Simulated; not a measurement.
# How long does r²SCAN take for CCaGaO?

CCaGaO has 4 atoms, and is taken here with a charge of −1 and with spin multiplicity 3, which need not be its ground state. A run at the r²SCAN-D4/def2-SVPD level (108 basis functions) needed 14 s, on 2 threads of an Arm Neoverse V1. Every run below took under a minute.

Neighbour distances: Ca–Ga 1.85 Å, Ca–O 2.56 Å, Ca–C 1.87 Å, C–O 1.08 Å. Single points, computed with an electronic-structure code. Settings: unrestricted. Each one ran with 2 threads of an Arm Neoverse V1.

| Method | Basis | Energy (hartree) | Wall time | Notes |
| --- | --- | --- | --- | --- |
| r²SCAN-D4 | def2-SVPD (108 functions) | −2714.94773 | 14 s | no search from other starts |
| HF | STO-3G (41 functions) | −2681.55859 | 6.9 s |  |

No ratio is drawn from the two times, since the runs differ in settings. ⟨S²⟩ of the unrestricted determinant reaches 2.44, against 2.00 for a pure spin state.

The r²SCAN-D4/def2-SVPD run was launched with `dft run input.yaml --threads 2 --pin off --max-ram 4350MiB --events-out events.jsonl --progress --plain --runs-dir runs`.

Times are wall-clock times, each measured once on a host shared with other jobs, which makes it rough. The program was a development build of December 2026, and later builds may differ in speed. Unless noted, its times include a search for a lower state from other starts. Results belong to these settings; their convergence is not shown here.
